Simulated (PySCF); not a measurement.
# What PBE and B3LYP cost for CH8B4S

CH8B4S (SMILES BBCBSB) has 14 atoms, and is taken here as neutral and with spin multiplicity 1. An NMR calculation at the B3LYP/pcSseg-1 level (149 basis functions) took 13 s in PySCF, on 1 thread of an Arm Neoverse V1. Every run below took under a minute.

Neighbour distances include: B–S 1.79 to 1.82 Å, B–C 1.55 to 1.57 Å, B–B 1.65 Å, C–H 1.10 to 1.11 Å. NMR calculations, run with PySCF 2.14.0 (with in-house routines). Settings: pcSseg-1 (149 functions); density fitting. Each one ran with 1 thread of an Arm Neoverse V1.

| Method | Mean C shielding (ppm) | Mean H shielding (ppm) | HOMO–LUMO gap (eV) | Wall time |
| --- | --- | --- | --- | --- |
| KT3 | 134.9 | 24.31 | 3.95 | 20 s |
| PBE | 125.5 | 23.72 | 3.75 | 19 s |
| B3LYP | 129.7 | 24.29 | 5.62 | 13 s |
| LC-ωPBE | 140.5 | 24.02 | 10.96 | 40 s |
| PBE0 | 133.8 | 23.97 | 5.97 | 22 s |

With matching settings and hardware, PBE0 took about 1.1 times as long as PBE. No ratio to PBE is drawn for B3LYP, because of possibly different loads on the hosts.

Times are wall-clock times, each measured once on a shared host, where other jobs can slow it. Results belong to these settings; their convergence is not shown here.
